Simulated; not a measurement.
# BSnNH2Br: results and run times by method

BSnNH2Br (SMILES B[N][Sn][Br]) has 6 atoms, and is taken here as neutral and with spin multiplicity 2. A run at the r²SCAN-D4/def2-SVP level (96 basis functions) took 1.9 s, on 2 threads of an Intel Xeon 6975P-C (Granite Rapids). Every run below took under ten seconds.

Neighbour distances: Sn–Br 2.53 Å, Sn–N 2.05 Å, B–N 1.33 Å, B–H 1.18 Å. Single points, run with an electronic-structure code. Settings: unrestricted. Each run used 2 threads of an Intel Xeon 6975P-C (Granite Rapids).
- r²SCAN-D4 (def2-SVP, 96 functions; no search from other starts; core potential): 1.9 s; energy −2868.93530 hartree
- HF (STO-3G, 57 functions): 3.6 s; energy −8587.30226 hartree

No cost ratio is given, since the runs differ in settings. ⟨S²⟩ of the unrestricted determinant reaches 0.95, against 0.75 for a pure spin state.

The r²SCAN-D4/def2-SVP run was launched with `dft run input.yaml --threads 2 --pin off --max-ram 4350MiB --events-out events.jsonl --progress --plain --runs-dir runs`.

Times are wall-clock times, each measured once on a host shared with other jobs, which makes it rough. The program was a development build of December 2026, and later builds may differ in speed. Unless noted, its times include a search for a lower state from other starts. The results hold for the settings shown, and need not be converged.
